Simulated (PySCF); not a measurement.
# Timings for C5H6NOPSi: PBE0 and B3LYP

C5H6NOPSi (SMILES O=Cc1pcncc1[SiH3]) has 15 atoms, and is taken here as neutral and with spin multiplicity 1. A TDDFT calculation at the B3LYP/def2-SVPD level (239 basis functions) finished in 36 s in PySCF, on 1 thread of an Arm Neoverse V2.

Neighbour distances include: C–P 1.75 to 1.76 Å, Si–C 1.90 Å, C–O 1.21 Å, C–N 1.31 to 1.32 Å. TDDFT calculations with polarisability, computed with PySCF 2.14.0 (with in-house routines). Settings: def2-SVPD (239 functions); density fitting. Each one ran with 1 thread of an Arm Neoverse V2.
- B3LYP (1 singlet; Tamm–Dancoff; continuum solvent, methanol): 36 s; lowest singlet excitation 3.05 eV, HOMO–LUMO gap 4.09 eV
- PBE0 (6 singlets and 2 triplets): 39 s; lowest singlet excitation 3.01 eV, HOMO–LUMO gap 4.37 eV

No ratio is drawn from the two times, since the runs differ in settings.

Each time is the wall time of a single run on a host shared with other jobs, which makes it rough. The results hold for the settings shown, and need not be converged.
